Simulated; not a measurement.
# Timings for GeN2H7: HF and r²SCAN

GeN2H7 (SMILES [NH3+][NH][GeH3]) has 10 atoms, and is taken here with a charge of +1 and with spin multiplicity 1. A run at the r²SCAN-D4/def2-SVP level (95 basis functions) took 5.8 s, on 2 threads of an AMD EPYC (Zen 3). Every run below took under ten seconds.

Neighbour distances: Ge–N 1.89 Å, N–N 1.43 Å, Ge–H 1.48 to 1.50 Å, N–H 1.01 to 1.04 Å. Single points, computed with an electronic-structure code. Each one ran with 2 threads of an AMD EPYC (Zen 3).

| Method | Basis | Energy (hartree) | Wall time | Notes |
| --- | --- | --- | --- | --- |
| r²SCAN-D4 | def2-SVP (95 functions) | −2189.99998 | 5.8 s | no search from other starts |
| HF | STO-3G (35 functions) | −2163.12826 | 1.1 s |  |

No cost ratio is given, since the runs differ in settings.

The r²SCAN-D4/def2-SVP run was launched with `dft run input.yaml --threads 2 --pin off --max-ram 4350MiB --events-out events.jsonl --progress --plain --runs-dir runs`.

Times are wall-clock times, each measured once on a shared host, where other jobs can slow it. The times of the program are those of a development build of December 2026. Unless noted, its times include a search for a lower state from other starts. The results hold for the settings shown, and need not be converged.
